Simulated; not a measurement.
# C2H3BClFO: results and run times by method

C2H3BClFO (SMILES C=COB(F)Cl) has 9 atoms, and is taken here as neutral and with spin multiplicity 1. A run at the CCSD(T)/def2-TZVPP level (239 basis functions) needed 2.7 min, on 4 threads of an Arm Neoverse V1. Every run below took under five minutes.

Neighbour distances include: B–Cl 1.75 Å, C–O 1.37 Å, B–F 1.32 Å, B–O 1.35 Å. Single points, run with an electronic-structure code. Each run used 4 threads of an Arm Neoverse V1.

| Method | Basis | Energy (hartree) | Correlation energy (hartree) | HOMO–LUMO gap (eV) | Dipole (D) | Wall time | Notes |
| --- | --- | --- | --- | --- | --- | --- | --- |
| BLYP-D4 | def2-TZVPP (239 functions) | −738.33776 | – | 5.19 | – | 2.4 s |  |
| revPBE-D4 | def2-TZVPP (239 functions) | −738.23170 | – | 5.25 | – | 2.3 s |  |
| B97M-V | def2-TZVPP (239 functions) | −738.22550 | – | 5.83 | – | 9.0 s |  |
| r²SCAN-D4 | def2-TZVPP (239 functions) | −738.21920 | – | 5.73 | 1.74 | 5.0 s | also forces |
| BHLYP-D4 | def2-TZVPP (239 functions) | −738.26657 | – | 9.60 | – | 3.0 s |  |
| HSE06-D4 | def2-TZVPP (239 functions) | −737.91464 | – | 6.65 | – | 3.0 s |  |
| PBE0-D4 | def2-TZVPP (239 functions) | −737.93603 | – | 7.44 | – | 3.6 s |  |
| B2PLYP | def2-TZVPP (239 functions) | −738.06589 | – | – | – | 5.0 s | 10 frozen orbitals |
| MP2 | def2-QZVPP (445 functions) | −737.42054 | −1.16587 | – | – | 25 s | 10 frozen orbitals |
| RPA@PBE | def2-TZVPP (239 functions) | −737.85676 | −1.69458 | – | – | 4.8 s | 10 frozen orbitals |
| CCSD(T) | def2-TZVPP (239 functions) | −737.38485 | −1.15538 | – | – | 2.7 min | 10 frozen orbitals |

With matching settings and hardware, B2PLYP/def2-TZVPP took about 2.1 times as long as BLYP-D4/def2-TZVPP, RPA@PBE/def2-TZVPP about 2.0 times and CCSD(T)/def2-TZVPP about 67 times. No ratio to BLYP-D4/def2-TZVPP is drawn for r²SCAN-D4/def2-TZVPP or MP2/def2-QZVPP, since the runs differ in settings.

The CCSD(T)/def2-TZVPP run was launched with `dft run in.yaml --threads 4 --pin off --events-out ev --progress --plain --max-ram 10444MiB`.

Times are wall-clock times, each measured once on a host shared with other jobs, which makes it rough. The program was a development build of December 2026, and later builds may differ in speed. Unless noted, its times include a search for a lower state from other starts. The results hold for the settings shown, and need not be converged.
